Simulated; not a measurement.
# What PBE and CCSDT(Q) cost for CH4Ge

CH4Ge has 6 atoms, and is taken here as neutral and with spin multiplicity 3, which need not be its ground state. A run at the CCSDT(Q)/cc-pVTZ level (129 basis functions) needed 73 s, on one NVIDIA H100 GPU and 2 threads of an AMD EPYC 7R13 (Zen 3).

Neighbour distances: Ge–C 1.90 Å, Ge–H 1.54 Å, C–H 1.08 Å. Single points, run with an electronic-structure code. Settings: cc-pVTZ (129 functions); unrestricted.

| Method | Energy (hartree) | Correlation energy (hartree) | Wall time | Hardware | Notes |
| --- | --- | --- | --- | --- | --- |
| PBE | −2117.03191 | – | 3.7 s | 1 × NVIDIA H100 + 2 threads, AMD EPYC 7R13 (Zen 3) |  |
| r²SCAN | −2117.38433 | – | 2.7 s | 1 × NVIDIA H100 + 2 threads, AMD EPYC 7R13 (Zen 3) |  |
| HF | −2115.51210 | – | 2.1 s | 1 thread, AMD EPYC 7R13 (Zen 3) |  |
| B3LYP | −2117.46641 | – | 3.4 s | 1 × NVIDIA H100 + 2 threads, AMD EPYC 7R13 (Zen 3) |  |
| PBE0 | −2117.10034 | – | 3.8 s | 1 × NVIDIA H100 + 2 threads, AMD EPYC 7R13 (Zen 3) |  |
| ωB97M-V | −2117.26343 | – | 6.0 s | 1 × NVIDIA H100 + 2 threads, AMD EPYC 7R13 (Zen 3) |  |
| B2PLYP | −2116.95784 | – | 4.4 s | 1 × NVIDIA H100 + 2 threads, AMD EPYC 7R13 (Zen 3) | 15 frozen orbitals |
| RPA@PBE | −2115.95142 | −0.47793 | 6.0 s | 1 × NVIDIA H100 + 2 threads, AMD EPYC 7R13 (Zen 3) | 15 frozen orbitals |
| CCSD(T) | −2115.79167 | −0.27954 | 7.0 s | 1 × NVIDIA H100 + 2 threads, AMD EPYC 7R13 (Zen 3) | 15 frozen orbitals |
| CCSDT(Q) | −2115.79315 | −0.28101 | 73 s | 1 × NVIDIA H100 + 2 threads, AMD EPYC 7R13 (Zen 3) | 15 frozen orbitals |

No ratio to PBE is drawn for the higher levels, because of searches for a lower state. CCSDT(Q) lies 1.48 millihartree below CCSD(T).

Another geometry was used too. Neighbour distances: Ge–C 1.96 Å, Ge–H 1.54 Å, C–H 1.11 Å. Single points, run with an electronic-structure code. Settings: unrestricted. Each one ran with 1 thread of an Arm Neoverse V2.

| Method | Basis | Energy (hartree) | Correlation energy (hartree) | Wall time | Notes |
| --- | --- | --- | --- | --- | --- |
| PBE | cc-pVDZ (61 functions) | −2116.92944 | – | 1.6 s |  |
| MP2 | 6-31G* (58 functions) | −2115.30178 | −0.15862 | 0.66 s | 15 frozen orbitals |

No ratio is drawn from the two times, since the runs differ in settings.

The CCSDT(Q)/cc-pVTZ run was launched with `dft run in.yaml --threads 2 --pin off --events-out ev --progress --plain --max-ram 24576MiB --backend cuda --devices 0, --max-vram 18GiB`.

Times are wall-clock times, each measured once on a shared host, where other jobs can slow it. Other jobs may have used the GPU too. The program was a development build of December 2026, and later builds may differ in speed. Unless noted, its times include a search for a lower state from other starts. Results belong to these settings; their convergence is not shown here.
